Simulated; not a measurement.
# ZnSiH2O at 3 levels of theory: results, times and hardware

ZnSiH2O has 5 atoms, and is taken here with a charge of −1 and with spin multiplicity 2. A run at the PBE-QIDH/aug-pcseg-2 level (223 basis functions) took 31 s, on 2 threads of an Intel Xeon Platinum 8581C (Emerald Rapids).

Neighbour distances: Zn–Si 2.76 Å, Si–O 1.53 Å, Si–H 1.49 Å. Single points, computed with an electronic-structure code. Settings: unrestricted. Each run used 2 threads of an Intel Xeon Platinum 8581C (Emerald Rapids).

| Method | Basis | Energy (hartree) | Wall time | Notes |
| --- | --- | --- | --- | --- |
| r²SCAN | def2-SVP (73 functions) | −2144.81217 | 6.0 s |  |
| HF | 6-31G* (70 functions) | −2142.39885 | 3.9 s |  |
| PBE-QIDH | aug-pcseg-2 (223 functions) | −2144.67189 | 31 s | 11 frozen orbitals; also forces |

No ratio to r²SCAN/def2-SVP is drawn for PBE-QIDH/aug-pcseg-2, since the runs differ in settings.

The PBE-QIDH/aug-pcseg-2 run was launched with `dft run in.yaml --threads 2 --pin off --events-out ev --progress --plain --max-ram 4352MiB`.

Times are wall-clock times, each measured once on a shared host, where other jobs can slow it. The program was a development build of December 2026, and later builds may differ in speed. Unless noted, its times include a search for a lower state from other starts. The results hold for the settings shown, and need not be converged.
